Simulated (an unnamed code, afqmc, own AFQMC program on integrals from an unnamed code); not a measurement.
# AFQMC/CISD for AlH4O

AlH4O has 6 atoms, and is taken here as neutral and with spin multiplicity 2. A run at the AFQMC/CISD/cc-pVTZ level (120 basis functions) finished in afqmc, on one NVIDIA H100 GPU and 2 threads of an AMD EPYC 7R13 (Zen 3), building on an earlier run.

Neighbour distances: Al–H 1.59 Å, O–H 0.97 to 0.99 Å. No bond of normal length joins AlH2 and H2O, which come within 1.92 Å. The geometry need not be a minimum. Single points, computed with the unnamed code.

| Method | Basis | Energy (hartree) | Correlation energy (hartree) | Dipole (D) | Wall time | Hardware | Notes |
| --- | --- | --- | --- | --- | --- | --- | --- |
| PBE | cc-pVDZ (52 functions) | −319.73744 | – | – | 0.69 s | 1 thread, Intel Xeon 6975P-C (Granite Rapids) | unrestricted |
| r²SCAN | cc-pVDZ (52 functions) | −319.89745 | – | 1.47 | 1.5 s | 1 thread, Intel Xeon 6975P-C (Granite Rapids) | unrestricted; also forces |
| HF | cc-pVDZ (52 functions) | −319.02413 | – | – | 0.27 s | 1 thread, Intel Xeon 6975P-C (Granite Rapids) | unrestricted |
| B3LYP | cc-pVDZ (52 functions) | −319.99092 | – | – | 0.89 s | 1 thread, Intel Xeon 6975P-C (Granite Rapids) | unrestricted |
| HSE06 | cc-pVDZ (52 functions) | −319.75588 | – | – | 0.99 s | 1 thread, Intel Xeon 6975P-C (Granite Rapids) | unrestricted |
| r²SCANh | cc-pVDZ (52 functions) | −319.89141 | – | – | 1.5 s | 1 thread, Intel Xeon 6975P-C (Granite Rapids) | unrestricted |
| B2PLYP | cc-pVDZ (52 functions) | −319.77049 | – | – | 1.0 s | 1 thread, Intel Xeon 6975P-C (Granite Rapids) | 6 frozen orbitals; unrestricted |
| MP2 | STO-3G (18 functions) | −315.09663 | −0.06187 | – | 0.18 s | 1 thread, Intel Xeon 6975P-C (Granite Rapids) | 6 frozen orbitals; unrestricted; also forces |
| RPA@PBE | cc-pVDZ (52 functions) | −319.47041 | −0.46831 | – | 1.3 s | 1 thread, Intel Xeon 6975P-C (Granite Rapids) | 6 frozen orbitals; unrestricted |
| MRCISD+Q(3,3) | cc-pVDZ (52 functions) | −319.32279 | – | – | 1.8 s | 1 thread, Intel Xeon 6975P-C (Granite Rapids) | frozen core; restricted open-shell |
| CCSD(T) | cc-pVDZ (52 functions) | −319.32522 | −0.30109 | – | 4.2 s | 1 thread, Intel Xeon 6975P-C (Granite Rapids) | 6 frozen orbitals; unrestricted; also forces |
| CCSD(T) | def2-QZVPP (247 functions) | −319.47794 | −0.39993 | – | 11 s | 1 × NVIDIA H100 + 1 thread, AMD EPYC 7R13 (Zen 3) | 6 frozen orbitals; unrestricted |
| CCSDT(Q) | cc-pVDZ (52 functions) | −319.32653 | −0.30240 | – | 34 s | 1 thread, Intel Xeon 6975P-C (Granite Rapids) | 6 frozen orbitals; unrestricted |

No ratio to PBE/cc-pVDZ is drawn for the higher levels, because of different hardware or settings or searches for a lower state. CCSDT(Q)/cc-pVDZ lies 1.31 millihartree below CCSD(T)/cc-pVDZ.

The geometry is the same as above. Single point, run with afqmc (an in-house AFQMC program). Settings: cc-pVTZ (120 functions); unrestricted; 13 correlated electrons; integrals made beforehand; AFQMC/CISD (phaseless, with the CISD trial state; statistical error 0.31 millihartree). Result: energy −319.44208 hartree.

The AFQMC/CISD/cc-pVTZ run was launched with `afqmc ham --method phaseless --trial cisd --walkers 600 --populations 10 --least-time 60 --time-step 0.005 --steps-per-block 50 --equilibration-blocks 28 --max-blocks 4000 --target-error 0.00021 --factor-cut 1e-05 --start spin_pure --seed 29 --release-times 0.24,0.51,0.99,1.62,2.4 --release-step 0.03 --release-every 3 --taylor-order 6`.

Each time is the wall time of a single run on a host shared with other jobs, which makes it rough. Other jobs may have used the GPU too. The unnamed code was a development build of December 2026, and later builds may differ in speed. Unless noted, its times include a search for a lower state from other starts. The results hold for the settings shown, and need not be converged.
